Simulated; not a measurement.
# C5H15AlS at 3 levels of theory: results, times and hardware

C5H15AlS has 22 atoms, and is taken here as neutral and with spin multiplicity 3, which need not be its ground state. A run at the PBE0-D4/def2-TZVP level (319 basis functions) took 4.8 s, on one NVIDIA H100 GPU and 2 threads of an AMD EPYC 7R13 (Zen 3). Every run below took under ten seconds.

Neighbour distances: Al–S 2.53 Å, C–S 1.82 Å, Al–C 1.99 to 2.00 Å, C–H 1.11 Å. Single points, computed with an electronic-structure code. Settings: def2-TZVP (319 functions); unrestricted; no search from other starts. Each run used one NVIDIA H100 GPU and 2 threads of an AMD EPYC 7R13 (Zen 3).

| Method | Energy (hartree) | Wall time | Notes |
| --- | --- | --- | --- |
| PBE-D4 | −839.52958 | 5.5 s | started from an earlier run |
| r²SCAN-D4 | −839.93237 | 8.6 s | started from an earlier run |
| PBE0-D4 | −839.61227 | 4.8 s |  |

No ratio to PBE-D4 is drawn for r²SCAN-D4 or PBE0-D4, because of different settings or a start from an earlier run.

The PBE0-D4 run was launched with `dft run in.yaml --threads 2 --pin off --events-out ev --progress --plain --max-ram 22528MiB --backend cuda --devices 0, --max-vram 18GiB`.

Times are wall-clock times, each measured once on a host shared with other jobs, which makes it rough. Other jobs may have used the GPU too. The times of the program are those of a development build of December 2026. Results belong to these settings; their convergence is not shown here.
